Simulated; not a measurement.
# How long does r²SCAN take for C3H2O?

C3H2O (SMILES [CH]C#CO) has 6 atoms, and is taken here as neutral and with spin multiplicity 1. A run at the r²SCAN-D4/def2-SVP level (66 basis functions) took 3.3 s, on 1 thread of an AMD EPYC (Zen 3). Every run below took under ten seconds.

Neighbour distances: C–O 1.28 Å, C–C 1.21 to 1.38 Å, O–H 0.98 Å, C–H 1.05 Å. Single points, computed with an electronic-structure code. Hardware for each run: 1 thread of an AMD EPYC (Zen 3).

| Method | Basis | Energy (hartree) | Wall time | Notes |
| --- | --- | --- | --- | --- |
| r²SCAN-D4 | def2-SVP (66 functions) | −190.31046 | 3.3 s | no search from other starts |
| HF | STO-3G (22 functions) | −186.99497 | 0.42 s |  |

No ratio is drawn from the two times, since the runs differ in settings.

The r²SCAN-D4/def2-SVP run was launched with `dft run input.yaml --threads 1 --pin off --max-ram 2610MiB --events-out events.jsonl --progress --plain --runs-dir runs`.

Times are wall-clock times, each measured once on a shared host, where other jobs can slow it. The times of the program are those of a development build of December 2026. Unless noted, its times include a search for a lower state from other starts. The results hold for the settings shown, and need not be converged.
